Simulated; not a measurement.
# What r²SCAN and CCSD(T) cost for C4H5FO2Si

C4H5FO2Si (SMILES C#CC(=O)O[SiH](C)F) has 13 atoms, and is taken here as neutral and with spin multiplicity 1. A run at the CCSD(T)/def2-SVP level (141 basis functions) took 33 s, on 4 threads of an Arm Neoverse V1. Every run below took under a minute.

Neighbour distances include: Si–F 1.62 Å, Si–O 1.72 Å, Si–C 1.85 Å, C–O 1.21 to 1.34 Å. Single points, computed with an electronic-structure code. Each run used 4 threads of an Arm Neoverse V1.
- PBE0 (def2-SVPD, 213 functions; also forces): 5.7 s; energy −694.33334 hartree, HOMO–LUMO gap 6.74 eV, dipole 1.01 D
- MP2 (def2-TZVPP, 329 functions; 12 frozen orbitals): 9.3 s; energy −694.18336 hartree, correlation energy −1.45042 hartree
- CCSD(T) (def2-SVP, 141 functions; 12 frozen orbitals): 33 s; energy −693.36906 hartree, correlation energy −1.23369 hartree

No ratio to PBE0/def2-SVPD is drawn for MP2/def2-TZVPP or CCSD(T)/def2-SVP, since the runs differ in settings.

Another geometry was used too. Neighbour distances include: Si–F 1.60 Å, Si–O 1.66 Å, Si–C 1.89 Å, C–O 1.20 to 1.33 Å. Single point, computed with an electronic-structure code. Settings: def2-SVP (141 functions); no search from other starts. r²SCAN-D4 took 1.9 s on 4 threads of an Arm Neoverse V1. Result: energy −694.63128 hartree.

The CCSD(T)/def2-SVP run was launched with `dft run input.yaml --threads 4 --pin off --max-ram 7830MiB --events-out events.jsonl --progress --plain --runs-dir runs`.

Each time is the wall time of a single run on a shared host, where other jobs can slow it. The times of the program are those of a development build of December 2026. Unless noted, its times include a search for a lower state from other starts. Results belong to these settings; their convergence is not shown here.
